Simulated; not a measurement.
What PBE and r²SCAN cost for Ir3Se8

The system is a crystal of composition Ir3Se8. A relaxation of cell and atoms at the r²SCAN level (11 atoms, 6×6×6 k mesh) needed 1.7 min, on 4 threads of an Intel Xeon Platinum 8259CL (Cascade Lake). Every run below took under five minutes.

Starting cell: 11 atoms, space group R-3, edges of 6.023 Å, angles of 90.3°, 19.87 Å³ per atom. Relaxations of cell and atoms, run with an electronic-structure code. Settings: a 6×6×6 k mesh; no spin polarisation.

Method  Basis        Relaxed volume (Å³/atom)  Gap (eV)  Wall time  Hardware
PBE     PAW, 420 eV  20.15                     none      43 s       4 threads, Intel Xeon 6975P-C (Granite Rapids)
r²SCAN  PAW, 500 eV  19.81                     none      1.7 min    4 threads, Intel Xeon Platinum 8259CL (Cascade Lake)

No cost ratio is given, since the runs differ in hardware and settings.

The r²SCAN run was launched with:
    dft run input.yaml --threads 4 --pin off --max-ram 8192MiB --backend cpu --events-out ev --progress --plain --runs-dir out

Each time is the wall time of a single run on a shared host, where other jobs can slow it. The times of the program are those of a development build of December 2026. The results hold for the settings shown, and need not be converged.
